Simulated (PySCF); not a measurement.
# How long does B3LYP take for C13H17NO?

C13H17NO (SMILES Oc1ccccc1C=NC1CCCCC1) has 32 atoms, and is taken here as neutral and with spin multiplicity 1. An NMR calculation at the B3LYP/pcSseg-1 level (340 basis functions) finished in 5.5 min in PySCF, on 1 thread of an Intel Xeon Platinum 8259CL (Cascade Lake).

Neighbour distances include: C–O 1.34 Å, C–N 1.27 to 1.43 Å, C–C 1.38 to 1.55 Å, O–H 0.99 Å. NMR calculations, computed with PySCF 2.14.0 (with in-house routines). Settings: pcSseg-1 (340 functions); density fitting. Each run used 1 thread of an Intel Xeon Platinum 8259CL (Cascade Lake).

| Method | Mean C shielding (ppm) | Mean H shielding (ppm) | HOMO–LUMO gap (eV) | Wall time | Notes |
| --- | --- | --- | --- | --- | --- |
| PBE | 89.1 | 27.47 | 3.20 | 10 min |  |
| B3LYP | 86.8 | 27.70 | 4.66 | 5.5 min |  |
| PBE0 | 93.1 | 27.55 | 5.04 | 7.7 min | also fields on a grid |

No ratio to PBE is drawn for B3LYP or PBE0, because of different settings or possibly different loads on the hosts. A busy host probably lengthened the runs of PBE, B3LYP and PBE0.

Each time is the wall time of a single run on a host shared with other jobs, which makes it rough. Results belong to these settings; their convergence is not shown here.
